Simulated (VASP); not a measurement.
The cost of calculations on Pb5Sn3Se8

The system is a crystal of composition Pb5Sn3Se8. A run at the HSE06 level (16 atoms, 2×2×2 k mesh) finished in 74 min in VASP, with 4 MPI ranks on an Intel Xeon Platinum 8488C (Sapphire Rapids).

Cell: 16 atoms, space group R-3m, edges of 8.553, 8.553 and 8.554 Å, angles of 60°, 27.66 Å³ per atom. Single points with bands on a path, run with VASP 6.6.1. Settings: plane waves to 520 eV with PAW (Pb_d, Se, Sn_d).

Method      k mesh  Gap (eV)  Pressure (GPa)  Largest force (eV/Å)  Wall time  Hardware                                                  Notes
PBEsol+SOC  3×3×3   –         −0.6            0.034                 16 min     4 MPI ranks, Intel Xeon Platinum 8259CL (Cascade Lake)    noncollinear spin; also forces, stress and populations
TB-mBJ      6×6×5   0.23      –               –                     42 min     4 MPI ranks, Intel Xeon Platinum 8259CL (Cascade Lake)    no spin polarisation
r²SCAN      6×6×5   none      2.0             0.005                 69 min     4 MPI ranks, Intel Xeon Platinum 8259CL (Cascade Lake)    no spin polarisation; also forces and stress
HSE06       2×2×2   0.10      1.8             0.001                 74 min     4 MPI ranks, Intel Xeon Platinum 8488C (Sapphire Rapids)  PRECFOCK = Fast; no spin polarisation; also forces and stress

No ratio to PBEsol+SOC is drawn for TB-mBJ, r²SCAN or HSE06, since the runs differ in hardware or settings. The times of TB-mBJ and HSE06 include a first step with PBE, which took 13 min and 60 s. A busy host probably lengthened the runs of r²SCAN and HSE06.

Each step of the HSE06 run was launched with:
    mpirun -np 4 vasp_std > vasp.out

Times are wall-clock times, each measured once on a host shared with other jobs, which makes it rough. Gaps are read on the k mesh, which can miss the band edges. Results belong to these settings; their convergence is not shown here.
